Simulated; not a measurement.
# How long does r²SCAN take for C4H2F2O2?

C4H2F2O2 (SMILES O=C1CC(F)=C(F)O1) has 10 atoms, and is taken here as neutral and with spin multiplicity 1. A run at the r²SCAN-D4/def2-SVP level (122 basis functions) needed 2.6 s, on 2 threads of an Intel Xeon at 2.7 GHz. Every run below took under ten seconds.

Neighbour distances: C–F 1.32 to 1.33 Å, C–O 1.19 to 1.37 Å, C–C 1.33 to 1.52 Å, C–H 1.09 Å. Single points, run with an electronic-structure code. Each one ran with 2 threads of an Intel Xeon at 2.7 GHz.
- r²SCAN-D4 (def2-SVP, 122 functions; no search from other starts): 2.6 s; energy −503.10048 hartree
- HF (STO-3G, 42 functions): 0.33 s; energy −494.51356 hartree

No ratio is drawn from the two times, since the runs differ in settings.

The r²SCAN-D4/def2-SVP run was launched with `dft run input.yaml --threads 2 --pin off --max-ram 4350MiB --events-out events.jsonl --progress --plain --runs-dir runs`.

Times are wall-clock times, each measured once on a host shared with other jobs, which makes it rough. The times of the program are those of a development build of December 2026. Unless noted, its times include a search for a lower state from other starts. Results belong to these settings; their convergence is not shown here.
